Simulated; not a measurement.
# C3H6N2O at 8 levels of theory: results, times and hardware

C3H6N2O has 12 atoms, and is taken here as neutral and with spin multiplicity 1. A run at the CCSD(T)/def2-TZVPP level (270 basis functions) needed 3.2 min, on 4 threads of an AMD EPYC 7B13 (Zen 3).

Neighbour distances include: C–O 1.32 Å, C–N 1.29 to 1.48 Å, C–C 1.88 Å, O–H 0.97 Å. Single points, run with an electronic-structure code. Each run used 4 threads of an AMD EPYC 7B13 (Zen 3).

| Method | Basis | Energy (hartree) | Correlation energy (hartree) | HOMO–LUMO gap (eV) | Dipole (D) | Wall time | Notes |
| --- | --- | --- | --- | --- | --- | --- | --- |
| PBE-D4 | def2-TZVPP (270 functions) | −302.38350 | – | 5.35 | 1.82 | 2.2 s | also forces |
| r²SCAN-D4 | def2-TZVPP (270 functions) | −302.56532 | – | 5.99 | 1.86 | 3.8 s | also forces |
| B3LYP-D4 | def2-TZVPP (270 functions) | −302.74460 | – | 7.03 | 1.85 | 4.0 s | also forces |
| PBE0-D4 | def2-TZVPP (270 functions) | −302.39465 | – | 7.62 | – | 2.5 s |  |
| ωB97X-V | def2-TZVPP (270 functions) | −302.63848 | – | 11.95 | – | 6.0 s |  |
| B2PLYP | def2-TZVPP (270 functions) | −302.49011 | – | – | – | 5.5 s | 6 frozen orbitals |
| MP2 | def2-QZVPP (522 functions) | −302.15013 | −1.20954 | – | – | 21 s | 6 frozen orbitals |
| CCSD(T) | def2-TZVPP (270 functions) | −302.13373 | −1.20688 | – | – | 3.2 min | 6 frozen orbitals |

At the same numerical settings on the same kind of machine, r²SCAN-D4/def2-TZVPP took about 1.8 times as long as PBE-D4/def2-TZVPP, and B3LYP-D4/def2-TZVPP about 1.9 times. No ratio to PBE-D4/def2-TZVPP is drawn for the other higher levels, since the runs differ in settings.

The CCSD(T)/def2-TZVPP run was launched with `dft run in.yaml --threads 4 --pin off --events-out ev --progress --plain --max-ram 10444MiB`.

Each time is the wall time of a single run on a shared host, where other jobs can slow it. The program was a development build of December 2026, and later builds may differ in speed. Unless noted, its times include a search for a lower state from other starts. The results hold for the settings shown, and need not be converged.
